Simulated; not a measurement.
# Be7O7: results and run times by method

Be7O7 has 14 atoms, and is taken here with a charge of −1 and with spin multiplicity 2. A run at the PBE0-D4/def2-SVP level (161 basis functions) needed 10 s, on 4 threads of an Arm Neoverse V1.

Neighbour distances: Be–O 1.45 to 1.73 Å, Be–Be 2.12 to 2.40 Å. Single points, computed with an electronic-structure code. Settings: def2-SVP (161 functions); unrestricted; no search from other starts. Hardware for each run: 4 threads of an Arm Neoverse V1.
- PBE-D4 (started from an earlier run): 6.5 s; energy −629.43592 hartree
- LC-ωPBE (started from an earlier run): 16 s; energy −629.69617 hartree
- PBE0-D4: 10 s; energy −629.43873 hartree

No ratio to PBE-D4 is drawn for LC-ωPBE or PBE0-D4, because of different settings or a start from an earlier run. The highest filled level lies above zero in at least one run, where the extra charge is then held only by the finite basis.

The PBE0-D4 run was launched with `dft run in.yaml --threads 4 --pin off --events-out ev --progress --plain --max-ram 4787MiB`.

Each time is the wall time of a single run on a shared host, where other jobs can slow it. The times of the program are those of a development build of December 2026. Results belong to these settings; their convergence is not shown here.
